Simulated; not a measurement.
# Timings for Cs3Sb: PBEsol and r²SCAN

The system is a crystal of composition Cs3Sb. A relaxation of cell and atoms at the r²SCAN+rVV10 level (8 atoms, 4×4×4 k mesh) took 56 s, on 2 threads of an AMD EPYC 7R13 (Zen 3). Every run below took under a minute.

Starting cell: 8 atoms, space group Pm-3n, edges of 7.215 Å, angles of 90°, 46.94 Å³ per atom. Relaxation of cell and atoms, computed with an electronic-structure code. Settings: plane waves to 500 eV with PAW; a 4×4×4 k mesh; no spin polarisation. r²SCAN+rVV10 took 56 s on 2 threads of an AMD EPYC 7R13 (Zen 3). Result: relaxed volume 47.90 Å³/atom, gap 1.30 eV.

Starting cell: 8 atoms, space group Pm-3n, edges of 7.338 Å, angles of 90°, 49.39 Å³ per atom. Relaxation of cell and atoms, computed with an electronic-structure code. Settings: plane waves to 420 eV with PAW; a 4×4×4 k mesh; no spin polarisation. PBEsol took 15 s on 2 threads of an AMD EPYC 7R13 (Zen 3). Result: relaxed volume 46.94 Å³/atom, gap 0.82 eV.

The r²SCAN+rVV10 run was launched with `dft run input.yaml --threads 2 --pin off --max-ram 20275MiB --backend cpu --events-out ev --progress --plain --runs-dir out`.

Each time is the wall time of a single run on a shared host, where other jobs can slow it. The times of the program are those of a development build of December 2026. Gaps are read on the k mesh, which can miss the band edges. Results belong to these settings; their convergence is not shown here.
